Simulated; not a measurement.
# How long does HSE06 take for MgAl15N15?

The system is a supercell of composition MgAl15N15 with a charge of +1 per cell. A run at the HSE06 level (31 atoms, 1×1×1 shifted k mesh) finished in 9.0 s, on one NVIDIA H100 GPU and 4 threads of an AMD EPYC 7R13 (Zen 3).

Cell: 31 atoms, edges of 6.228, 6.228 and 9.967 Å, angles of 90°, 90° and 120°, 10.80 Å³ per atom. Single points with forces, populations and analysis of states, run with an electronic-structure code. Settings: a 1×1×1 shifted k mesh; spin-polarised; symmetry off.

| Method | Basis | Gap (eV) | Largest force (eV/Å) | Net moment (μB) | Wall time | Hardware |
| --- | --- | --- | --- | --- | --- | --- |
| r²SCAN | PAW, 500 eV | 1.71 | 0.167 | 1.00 | 19 s | 4 threads, AMD EPYC 7R13 (Zen 3) |
| HSE06 | PAW, 420 eV | 2.18 | 0.233 | 1.00 | 9.0 s | 1 × NVIDIA H100 + 4 threads, AMD EPYC 7R13 (Zen 3) |

No ratio is drawn from the two times, since the runs differ in hardware and settings.

The HSE06 run was launched with `dft run in.yaml --threads 4 --pin off --max-ram 42750MiB --runs-dir r --events-out ev --progress --plain --backend cuda --devices 0, --max-vram 37GiB`.

Each time is the wall time of a single run on a host shared with other jobs, which makes it rough. Other jobs may have used the GPU too. The program was a development build of December 2026, and later builds may differ in speed. With spin, its times can include a search for a lower state. Gaps lie between the cell's highest filled and lowest empty level on the k mesh. The 1×1×1 mesh is coarse, and a denser one would cost more. The results hold for the settings shown, and need not be converged.
